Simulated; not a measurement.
# How long does CCSD(T) take for CHSbSi?

CHSbSi (SMILES [CH]1=[Si]=[Sb]1) has 4 atoms, and is taken here as neutral and with spin multiplicity 1. A run at the CCSD(T)/def2-TZVPP level (137 basis functions) took 19 s, on 1 thread of an Arm Neoverse V2. Every run below took under a minute.

Neighbour distances: Si–Sb 2.57 Å, C–Sb 2.05 Å, Si–C 1.81 Å, C–H 1.10 Å. Single points, run with an electronic-structure code. Settings: core potential. Each run used 1 thread of an Arm Neoverse V2.

| Method | Basis | Energy (hartree) | Correlation energy (hartree) | HOMO–LUMO gap (eV) | Dipole (D) | Wall time | Notes |
| --- | --- | --- | --- | --- | --- | --- | --- |
| PBE0 | def2-TZVPD (145 functions) | −568.24772 | – | 3.07 | 1.00 | 5.7 s | also forces |
| CCSD(T) | def2-TZVPP (137 functions) | −567.22299 | −0.63127 | – | – | 19 s | 10 frozen orbitals |

No ratio is drawn from the two times, since the runs differ in settings.

Another geometry was used too. Neighbour distances: Si–Sb 2.64 Å, C–Sb 2.04 Å, Si–C 1.81 Å, C–H 1.08 Å. Single point, run with an electronic-structure code. Settings: def2-SVP (63 functions); no search from other starts; core potential. r²SCAN-D4 took 1.5 s on 1 thread of an Arm Neoverse V2. Result: energy −568.30001 hartree.

The CCSD(T)/def2-TZVPP run was launched with `dft run input.yaml --threads 1 --pin off --max-ram 2610MiB --events-out events.jsonl --progress --plain --runs-dir runs`.

Times are wall-clock times, each measured once on a shared host, where other jobs can slow it. The times of the program are those of a development build of December 2026. Unless noted, its times include a search for a lower state from other starts. The results hold for the settings shown, and need not be converged.
